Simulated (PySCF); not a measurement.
# B2N2H4Br4: results and run times by method

B2N2H4Br4 has 12 atoms, and is taken here as neutral and with spin multiplicity 1. An NMR calculation at the B3LYP/pcSseg-1 level (252 basis functions) finished in 1.9 min in PySCF, on 1 thread of an Arm Neoverse N1. Every run below took under five minutes.

Neighbour distances: B–Br 1.98 Å, B–N 1.59 Å, N–H 1.02 Å. NMR calculations, run with PySCF 2.14.0 (with in-house routines). Settings: pcSseg-1 (252 functions); density fitting. Hardware for each run: 1 thread of an Arm Neoverse N1.

| Method | Mean H shielding (ppm) | HOMO–LUMO gap (eV) | Wall time | Notes |
| --- | --- | --- | --- | --- |
| B3LYP | 28.26 | 7.37 | 1.9 min |  |
| PBE0 | 28.10 | 7.89 | 2.2 min | also field gradients and fields on a grid |

No cost ratio is given, since the runs differ in settings.

Each time is the wall time of a single run on a host shared with other jobs, which makes it rough. Results belong to these settings; their convergence is not shown here.
